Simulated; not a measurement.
# Timings for WH3Cl4F: PBE and B3LYP

WH3Cl4F has 9 atoms, and is taken here as neutral and with spin multiplicity 1. A geometry optimisation at the B3LYP-D4/def2-SVP level (133 basis functions) took 36 s, on 4 threads of an AMD EPYC 9R45 (Zen 5). Every run below took under a minute.

Neighbour distances at the start: W–Cl 2.31 to 2.32 Å, W–H 1.67 to 1.71 Å, F–H 0.93 Å. No bond of normal length joins WH2Cl4 and HF, which come within 1.86 Å. Geometry optimisation, run with an electronic-structure code. Settings: def2-SVP (133 functions); core potential. B3LYP-D4 took 36 s on 4 threads of an AMD EPYC 9R45 (Zen 5). Result: energy −2009.10424 hartree, dipole 1.03 D.

Neighbour distances at the start: W–Cl 2.28 to 2.39 Å, W–H 1.67 to 1.68 Å, F–H 0.93 Å. No bond of normal length joins WH2Cl4 and HF, which come within 2.56 Å. Geometry optimisation, run with an electronic-structure code. Settings: def2-SVP (133 functions); core potential. PBE took 12 s on 4 threads of an Intel Xeon Platinum 8581C (Emerald Rapids). Result: energy −2008.23097 hartree, dipole 0.94 D.

The B3LYP-D4 run was launched with `dft run input.yaml --threads 4 --pin off --max-ram 5120MiB --backend cpu --events-out ev --progress --plain --runs-dir out`.

Times are wall-clock times, each measured once on a shared host, where other jobs can slow it. The times of the program are those of a development build of December 2026. Unless noted, its times include a search for a lower state from other starts. Results belong to these settings; their convergence is not shown here.
